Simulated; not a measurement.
# C4H10SSi at 3 levels of theory: results, times and hardware

C4H10SSi (SMILES [SiH3]C1CC(S)C1) has 16 atoms, and is taken here as neutral and with spin multiplicity 1. A run at the CCSD(T)/def2-SVP level (142 basis functions) took 26 s, on 2 threads of an Intel Xeon at 2.7 GHz.

Neighbour distances include: C–S 1.80 Å, Si–C 1.89 Å, C–C 1.54 to 1.55 Å, S–H 1.35 Å. Single points, run with an electronic-structure code. Each run used 2 threads of an Intel Xeon at 2.7 GHz.
- MP2 (def2-TZVPP, 348 functions; 14 frozen orbitals): 17 s; energy −844.78778 hartree, correlation energy −0.98889 hartree
- CCSD(T) (def2-SVP, 142 functions; 14 frozen orbitals): 26 s; energy −844.29414 hartree, correlation energy −0.90493 hartree

No cost ratio is given, since the runs differ in settings.

Another geometry was used too. Neighbour distances include: C–S 1.83 Å, Si–C 1.90 Å, C–C 1.53 to 1.54 Å, S–H 1.33 Å. Single point, computed with an electronic-structure code. Settings: def2-SVP (142 functions); no search from other starts. r²SCAN-D4 took 2.9 s on 2 threads of an Intel Xeon at 2.7 GHz. Result: energy −845.60622 hartree, HOMO–LUMO gap 5.78 eV.

The CCSD(T)/def2-SVP run was launched with `dft run input.yaml --threads 2 --pin off --max-ram 5220MiB --events-out events.jsonl --progress --plain --runs-dir runs`.

Times are wall-clock times, each measured once on a shared host, where other jobs can slow it. The times of the program are those of a development build of December 2026. Unless noted, its times include a search for a lower state from other starts. The results hold for the settings shown, and need not be converged.
